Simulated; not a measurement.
# C6H9NSi: results and run times by method

C6H9NSi (SMILES C=CC1=C[SiH](N)C=C1) has 17 atoms, and is taken here as neutral and with spin multiplicity 1. A run at the CCSD(T)/def2-SVP level (161 basis functions) finished in 90 s, on 2 threads of an Arm Neoverse V2. Every run below took under five minutes.

Neighbour distances include: Si–N 1.73 Å, Si–C 1.87 to 1.89 Å, C–C 1.34 to 1.50 Å, Si–H 1.50 Å. Single points, computed with an electronic-structure code. Each one ran with 2 threads of an Arm Neoverse V2.
- MP2 (def2-TZVPP, 385 functions; 12 frozen orbitals): 26 s; energy −577.21349 hartree, correlation energy −1.27898 hartree
- CCSD(T) (def2-SVP, 161 functions; 12 frozen orbitals): 90 s; energy −576.66536 hartree, correlation energy −1.15916 hartree

No ratio is drawn from the two times, since the runs differ in settings.

Another geometry was used too. Neighbour distances include: Si–N 1.73 Å, Si–C 1.88 Å, C–C 1.33 to 1.47 Å, Si–H 1.47 Å. Single point, computed with an electronic-structure code. Settings: def2-SVP (161 functions); no search from other starts. r²SCAN-D4 took 4.8 s on 2 threads of an Arm Neoverse V2. Result: energy −577.76664 hartree, HOMO–LUMO gap 3.22 eV.

The CCSD(T)/def2-SVP run was launched with `dft run input.yaml --threads 2 --pin off --max-ram 5220MiB --events-out events.jsonl --progress --plain --runs-dir runs`.

Each time is the wall time of a single run on a shared host, where other jobs can slow it. The program was a development build of December 2026, and later builds may differ in speed. Unless noted, its times include a search for a lower state from other starts. Results belong to these settings; their convergence is not shown here.
